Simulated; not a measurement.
# The cost of calculations on SiPH4O

SiPH4O (SMILES [O-]P[SiH3]) has 7 atoms, and is taken here with a charge of −1 and with spin multiplicity 1. A run at the CCSD(T)/def2-SVPD level (103 basis functions) needed 4.5 s, on 2 threads of an Arm Neoverse V1. Every run below took under ten seconds.

Neighbour distances: Si–P 2.37 Å, P–O 1.59 Å, P–H 1.50 Å, Si–H 1.52 Å. Single points, computed with an electronic-structure code. Each one ran with 2 threads of an Arm Neoverse V1.

| Method | Basis | Energy (hartree) | Correlation energy (hartree) | Wall time | Notes |
| --- | --- | --- | --- | --- | --- |
| MP2 | def2-TZVPPD (204 functions) | −707.47155 | −0.54848 | 2.9 s | 11 frozen orbitals |
| CCSD(T) | def2-SVPD (103 functions) | −707.12008 | −0.51090 | 4.5 s | 11 frozen orbitals |

No cost ratio is given, since the runs differ in settings.

Another geometry was used too. Neighbour distances: Si–P 2.24 Å, P–O 1.50 Å, P–H 1.46 Å, Si–H 1.47 to 1.48 Å. Single point, computed with an electronic-structure code. Settings: def2-SVPD (103 functions); no search from other starts. r²SCAN-D4 took 1.4 s on 2 threads of an Arm Neoverse V1. Result: energy −708.16299 hartree.

The CCSD(T)/def2-SVPD run was launched with `dft run input.yaml --threads 2 --pin off --max-ram 4350MiB --events-out events.jsonl --progress --plain --runs-dir runs`.

Each time is the wall time of a single run on a shared host, where other jobs can slow it. The times of the program are those of a development build of December 2026. Unless noted, its times include a search for a lower state from other starts. The results hold for the settings shown, and need not be converged.
